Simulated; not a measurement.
# SrTl2 at 2 levels of theory: results, times and hardware

The system is a crystal of composition SrTl2. A relaxation of cell and atoms at the r²SCAN level (3 atoms, 4×4×4 k mesh) needed 19 s, on 1 thread of a virtual AMD Turin (Zen 5). Every run below took under a minute.

Starting cell: 3 atoms, space group Fm-3m, edges of 5.044 Å, angles of 60°, 30.24 Å³ per atom. Relaxations of cell and atoms, run with an electronic-structure code. Settings: a 4×4×4 k mesh; no spin polarisation.

| Method | Basis | Relaxed volume (Å³/atom) | Gap (eV) | Wall time | Hardware |
| --- | --- | --- | --- | --- | --- |
| PBE | PAW, 420 eV | 38.64 | none | 13 s | 1 thread, Intel Xeon Platinum 8259CL (Cascade Lake) |
| r²SCAN | PAW, 500 eV | 37.34 | none | 19 s | 1 thread, virtual AMD Turin (Zen 5) |

No cost ratio is given, since the runs differ in hardware and settings.

The r²SCAN run was launched with `dft run input.yaml --threads 1 --pin off --max-ram 3072MiB --backend cpu --events-out ev --progress --plain --runs-dir out`.

Times are wall-clock times, each measured once on a host shared with other jobs, which makes it rough. The times of the program are those of a development build of December 2026. The results hold for the settings shown, and need not be converged.
